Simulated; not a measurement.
# GeI2Cl2 at 11 levels of theory: results, times and hardware

GeI2Cl2 (SMILES [Cl][Ge]([Cl])([I])[I]) has 5 atoms, and is taken here as neutral and with spin multiplicity 1. A run at the CCSD(T)/def2-TZVPP level (232 basis functions) took 2.5 min, on 4 threads of an Arm Neoverse V1. Every run below took under five minutes.

Neighbour distances: Ge–I 2.49 Å, Ge–Cl 2.13 Å. Single points, run with an electronic-structure code. Settings: core potential. Each one ran with 4 threads of an Arm Neoverse V1.

| Method | Basis | Energy (hartree) | Correlation energy (hartree) | HOMO–LUMO gap (eV) | Dipole (D) | Wall time | Notes |
| --- | --- | --- | --- | --- | --- | --- | --- |
| LDA | def2-TZVPP (232 functions) | −3586.07885 | – | 3.04 | – | 1.8 s |  |
| revPBE-D4 | def2-TZVPP (232 functions) | −3592.79340 | – | 3.20 | – | 2.9 s |  |
| B97M-V | def2-TZVPP (232 functions) | −3592.36487 | – | 3.76 | – | 13 s |  |
| r²SCAN-D4 | def2-TZVPP (232 functions) | −3593.19276 | – | 3.60 | 1.03 | 8.5 s | also forces |
| HSE06-D4 | def2-TZVPP (232 functions) | −3592.48212 | – | 4.35 | – | 7.5 s |  |
| LC-ωPBE | def2-TZVPP (232 functions) | −3592.56118 | – | 9.75 | – | 4.3 s |  |
| PBE0-D4 | def2-TZVPP (232 functions) | −3592.49952 | – | 5.10 | – | 7.0 s |  |
| B2PLYP | def2-TZVPP (232 functions) | −3592.06321 | – | – | – | 11 s | 27 frozen orbitals |
| MP2 | def2-QZVPP (393 functions) | −3590.21471 | −2.25372 | – | – | 30 s | 27 frozen orbitals |
| RPA@PBE | def2-TZVPP (232 functions) | −3589.99644 | −2.17907 | – | – | 12 s | 27 frozen orbitals |
| CCSD(T) | def2-TZVPP (232 functions) | −3589.51075 | −1.61909 | – | – | 2.5 min | 27 frozen orbitals |

On like hardware and at like settings, B2PLYP/def2-TZVPP took about 5.8 times as long as LDA/def2-TZVPP, RPA@PBE/def2-TZVPP about 6.4 times and CCSD(T)/def2-TZVPP about 83 times. No ratio to LDA/def2-TZVPP is drawn for r²SCAN-D4/def2-TZVPP or MP2/def2-QZVPP, since the runs differ in settings.

The CCSD(T)/def2-TZVPP run was launched with `dft run in.yaml --threads 4 --pin off --events-out ev --progress --plain --max-ram 11315MiB`.

Each time is the wall time of a single run on a shared host, where other jobs can slow it. The times of the program are those of a development build of December 2026. Unless noted, its times include a search for a lower state from other starts. Results belong to these settings; their convergence is not shown here.
